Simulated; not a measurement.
How long does PBE0 take for Al7P7?

Al7P7 has 14 atoms, and is taken here with a charge of −1 and with spin multiplicity 2. A run at the PBE0-D4/def2-SVP level (252 basis functions) took 59 s, on 4 threads of an Arm Neoverse V1.

Neighbour distances: P–P 2.30 Å, Al–P 2.23 to 2.82 Å, Al–Al 2.55 to 2.99 Å. Single points, computed with an electronic-structure code. Settings: def2-SVP (252 functions); unrestricted; no search from other starts. Hardware for each run: 4 threads of an Arm Neoverse V1.

Method   Energy (hartree)  Wall time  Notes
PBE-D4   −4083.74357       29 s       started from an earlier run
PBE0-D4  −4084.08596       59 s

No ratio is drawn from the two times, since the runs differ in settings.

The PBE0-D4 run was launched with:
    dft run in.yaml --threads 4 --pin off --events-out ev --progress --plain --max-ram 6963MiB

Times are wall-clock times, each measured once on a host shared with other jobs, which makes it rough. The program was a development build of December 2026, and later builds may differ in speed. The results hold for the settings shown, and need not be converged.
